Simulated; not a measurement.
# AgF2 at 6 levels of theory: results, times and hardware

AgF2 has 3 atoms, and is taken here with a charge of +1 and with spin multiplicity 1. A run at the CCSD(T)/def2-TZVPPD level (136 basis functions) finished in 11 s, on 2 threads of an Arm Neoverse V2. Every run below took under a minute.

Neighbour distances: Ag–F 2.28 Å, F–F 1.38 Å. Single points, computed with an electronic-structure code. Settings: def2-TZVPPD (136 functions); core potential. Hardware for each run: 2 threads of an Arm Neoverse V2.

| Method | Energy (hartree) | Correlation energy (hartree) | HOMO–LUMO gap (eV) | Wall time | Notes |
| --- | --- | --- | --- | --- | --- |
| PBE-D4 | −346.12296 | – | – | 0.90 s |  |
| r²SCAN-D4 | −346.25674 | – | – | 2.0 s |  |
| B3LYP-D4 | −346.34536 | – | – | 1.4 s |  |
| PBE0-D4 | −346.10052 | – | 6.81 | 1.2 s |  |
| ωB97M-V | −346.18906 | – | – | 4.4 s |  |
| CCSD(T) | −345.80259 | −1.15324 | – | 11 s | 2 frozen orbitals |

With matching settings and hardware, ωB97M-V took about 2.2 times as long as r²SCAN-D4, and CCSD(T) about 5.5 times.

The CCSD(T) run was launched with `dft run in.yaml --threads 2 --pin off --events-out ev --progress --plain --max-ram 5222MiB`.

Each time is the wall time of a single run on a shared host, where other jobs can slow it. The program was a development build of December 2026, and later builds may differ in speed. Unless noted, its times include a search for a lower state from other starts. Results belong to these settings; their convergence is not shown here.
